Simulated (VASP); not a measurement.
# The cost of calculations on Zn

The system is a crystal of composition Zn. A relaxation of cell and atoms at the r²SCAN level (1 atom, 6×6×6 k mesh) took 58 s in VASP, with 1 MPI rank on an Intel Xeon Platinum 8375C (Ice Lake). Every run below took under a minute.

Starting cell: 1 atom, space group Pm-3m, edges of 2.514 Å, angles of 90°, 15.88 Å³ per atom. Relaxations of cell and atoms, run with VASP 6.6.1. Settings: plane waves to 600 eV with PAW (Zn); a 6×6×6 k mesh; no spin polarisation.

| Method | Relaxed volume (Å³/atom) | Gap (eV) | Wall time | Hardware |
| --- | --- | --- | --- | --- |
| PBE | 18.97 | none | 25 s | 1 MPI rank, Intel Xeon Platinum 8259CL (Cascade Lake) |
| PBEsol | 17.68 | none | 8.2 s | 1 MPI rank, Intel Xeon Platinum 8259CL (Cascade Lake) |
| r²SCAN | 17.96 | none | 58 s | 1 MPI rank, Intel Xeon Platinum 8375C (Ice Lake) |

No ratio to PBE is drawn for r²SCAN, since the runs differ in hardware and settings. The cell relaxes to 17.96 Å³ per atom with r²SCAN, against 18.97 with PBE. The time of r²SCAN includes a first step with PBE, which took 4.3 s.

Each step of the r²SCAN run was launched with `mpirun -np 1 vasp_std > vasp.out`.

Times are wall-clock times, each measured once on a shared host, where other jobs can slow it. The results hold for the settings shown, and need not be converged.
